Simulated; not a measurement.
# The cost of calculations on C5H11BO

C5H11BO (SMILES OB1CCCCC1) has 18 atoms, and is taken here as neutral and with spin multiplicity 1. A run at the CCSD(T)/def2-SVP level (153 basis functions) took 48 s, on 4 threads of an Arm Neoverse V1.

Neighbour distances include: B–O 1.36 Å, C–C 1.53 to 1.54 Å, B–C 1.58 Å, O–H 0.97 Å. Single points, run with an electronic-structure code. Hardware for each run: 4 threads of an Arm Neoverse V1.
- PBE0 (def2-SVPD, 231 functions; also forces): 7.5 s; energy −296.75308 hartree, HOMO–LUMO gap 7.75 eV, dipole 1.37 D
- MP2 (def2-TZVPP, 371 functions; 7 frozen orbitals): 12 s; energy −296.67533 hartree, correlation energy −1.19733 hartree
- CCSD(T) (def2-SVP, 153 functions; 7 frozen orbitals): 48 s; energy −296.23206 hartree, correlation energy −1.08020 hartree

No ratio to PBE0/def2-SVPD is drawn for MP2/def2-TZVPP or CCSD(T)/def2-SVP, since the runs differ in settings.

Another geometry was used too. Neighbour distances include: B–O 1.34 Å, C–C 1.53 to 1.54 Å, B–C 1.59 to 1.60 Å, O–H 0.96 Å. Single point, computed with an electronic-structure code. Settings: def2-SVP (153 functions); no search from other starts. r²SCAN-D4 took 2.4 s on 4 threads of an Arm Neoverse V1. Result: energy −296.89979 hartree.

The CCSD(T)/def2-SVP run was launched with `dft run input.yaml --threads 4 --pin off --max-ram 7830MiB --events-out events.jsonl --progress --plain --runs-dir runs`.

Each time is the wall time of a single run on a host shared with other jobs, which makes it rough. The program was a development build of December 2026, and later builds may differ in speed. Unless noted, its times include a search for a lower state from other starts. The results hold for the settings shown, and need not be converged.
